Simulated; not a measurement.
# What PBE and PBE0 cost for Li9Cl9

Li9Cl9 has 18 atoms, and is taken here with a charge of −1 and with spin multiplicity 2. A run at the PBE0-D4/def2-TZVP level (459 basis functions) finished in 91 s, on 4 threads of an Arm Neoverse V1.

Neighbour distances: Li–Cl 2.26 to 2.56 Å, Li–Li 3.01 to 3.17 Å. Single points, run with an electronic-structure code. Settings: def2-TZVP (459 functions); unrestricted; no search from other starts. Each one ran with 4 threads of an Arm Neoverse V1.
- PBE-D4 (started from an earlier run): 39 s; energy −4208.93280 hartree
- PBE0-D4: 91 s; energy −4209.31163 hartree
- r²SCAN0-D4 (started from an earlier run): 2.4 min; energy −4210.50735 hartree

No ratio to PBE-D4 is drawn for PBE0-D4 or r²SCAN0-D4, because of different settings or a start from an earlier run. The highest filled level lies above zero in at least one run, where the extra charge is then held only by the finite basis.

The PBE0-D4 run was launched with `dft run in.yaml --threads 4 --pin off --events-out ev --progress --plain --max-ram 9574MiB`.

Each time is the wall time of a single run on a shared host, where other jobs can slow it. The program was a development build of December 2026, and later builds may differ in speed. The results hold for the settings shown, and need not be converged.
